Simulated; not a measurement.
# C4Mg at 11 levels of theory: results, times and hardware

C4Mg has 5 atoms, and is taken here with a charge of +1 and with spin multiplicity 4, which need not be its ground state. A run at the CCSD(T)/def2-TZVPP level (156 basis functions) finished in 80 s, on 4 threads of an Arm Neoverse V1, building on an earlier run. Every run below took under five minutes.

Neighbour distances: Mg–C 2.25 Å, C–C 1.25 to 1.33 Å. Single points, computed with an electronic-structure code. Settings: unrestricted; no search from other starts. Each run used 4 threads of an Arm Neoverse V1.

| Method | Basis | Energy (hartree) | Correlation energy (hartree) | Wall time | Notes |
| --- | --- | --- | --- | --- | --- |
| PBE-D4 | def2-TZVP (156 functions) | −351.66118 | – | 12 s | started from an earlier run |
| B97M-V | def2-TZVP (156 functions) | −351.94696 | – | 18 s | started from an earlier run |
| r²SCAN-D4 | def2-TZVP (156 functions) | −351.86019 | – | 24 s | started from an earlier run |
| HF | STO-3G (29 functions) | −346.25909 | – | 0.20 s |  |
| LC-ωPBE | def2-TZVP (156 functions) | −351.73998 | – | 5.5 s | started from an earlier run |
| PBE0-D4 | def2-TZVP (156 functions) | −351.67594 | – | 9.5 s | started from an earlier run |
| r²SCAN0-D4 | def2-TZVP (156 functions) | −351.82732 | – | 36 s | started from an earlier run |
| B2PLYP | def2-TZVP (156 functions) | −351.77573 | – | 4.4 s | 5 frozen orbitals; started from an earlier run |
| MP2 | def2-TZVP (156 functions) | −351.28117 | −0.63746 | 1.5 s | 5 frozen orbitals; started from an earlier run |
| RPA@PBE | def2-TZVP (156 functions) | −351.69886 | −1.13181 | 14 s | 5 frozen orbitals; started from an earlier run |
| CCSD(T) | def2-TZVPP (156 functions) | −351.36354 | −0.71984 | 80 s | 5 frozen orbitals; started from an earlier run |

No ratio to PBE-D4/def2-TZVP is drawn for the higher levels, because of different settings or a start from an earlier run. ⟨S²⟩ of the unrestricted determinant reaches 4.10, against 3.75 for a pure spin state.

The CCSD(T)/def2-TZVPP run was launched with `dft run in.yaml --threads 4 --pin off --events-out ev --progress --plain --max-ram 3916MiB`.

Times are wall-clock times, each measured once on a host shared with other jobs, which makes it rough. The times of the program are those of a development build of December 2026. Results belong to these settings; their convergence is not shown here.
